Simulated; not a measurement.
# How long does PBE0 take for Cu2Br?

Cu2Br has 3 atoms, and is taken here with a charge of +1 and with spin multiplicity 1. A run at the PBE0-D4/def2-TZVP level (138 basis functions) finished in 2.5 s, on 4 threads of an Arm Neoverse V2, building on an earlier run.

Neighbour distances: Cu–Br 2.40 Å, Cu–Cu 2.38 Å. Single points, computed with an electronic-structure code. Settings: def2-TZVP (138 functions); no search from other starts; started from an earlier run. Each one ran with 4 threads of an Arm Neoverse V2.
- PBE-D4: 1.4 s; energy −5854.12896 hartree, HOMO–LUMO gap 1.90 eV
- r²SCAN-D4: 3.2 s; energy −5854.95326 hartree, HOMO–LUMO gap 2.23 eV
- PBE0-D4: 2.5 s; energy −5854.21483 hartree, HOMO–LUMO gap 4.34 eV

No ratio to PBE-D4 is drawn for r²SCAN-D4 or PBE0-D4, because of a start from an earlier run.

The PBE0-D4 run was launched with `dft run in.yaml --threads 4 --pin off --events-out ev --progress --plain --max-ram 3916MiB`.

Times are wall-clock times, each measured once on a shared host, where other jobs can slow it. The program was a development build of December 2026, and later builds may differ in speed. The results hold for the settings shown, and need not be converged.
